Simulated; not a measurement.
# Timings for C5H3FO2: r²SCAN, CCSD(T) and more

C5H3FO2 (SMILES O=Cc1occc1F) has 11 atoms, and is taken here as neutral and with spin multiplicity 1. A run at the CCSD(T)/def2-SVP level (127 basis functions) needed 47 s, on 2 threads of an Arm Neoverse V2.

Neighbour distances: C–F 1.31 Å, C–O 1.21 to 1.37 Å, C–C 1.37 to 1.45 Å, C–H 1.09 to 1.12 Å. Single points, computed with an electronic-structure code. Each run used 2 threads of an Arm Neoverse V2.
- MP2 (def2-TZVPP, 290 functions; 8 frozen orbitals): 14 s; energy −441.84936 hartree, correlation energy −1.47874 hartree
- CCSD(T) (def2-SVP, 127 functions; 8 frozen orbitals): 47 s; energy −441.10547 hartree, correlation energy −1.25437 hartree

No cost ratio is given, since the runs differ in settings.

Another geometry was used too. Neighbour distances: C–F 1.33 Å, C–O 1.20 to 1.35 Å, C–C 1.37 to 1.45 Å, C–H 1.07 to 1.11 Å. Single point, computed with an electronic-structure code. Settings: def2-SVP (127 functions); no search from other starts. r²SCAN-D4 took 3.3 s on 2 threads of an Arm Neoverse V2. Result: energy −442.02444 hartree, HOMO–LUMO gap 3.60 eV.

The CCSD(T)/def2-SVP run was launched with `dft run input.yaml --threads 2 --pin off --max-ram 5220MiB --events-out events.jsonl --progress --plain --runs-dir runs`.

Times are wall-clock times, each measured once on a host shared with other jobs, which makes it rough. The times of the program are those of a development build of December 2026. Unless noted, its times include a search for a lower state from other starts. The results hold for the settings shown, and need not be converged.
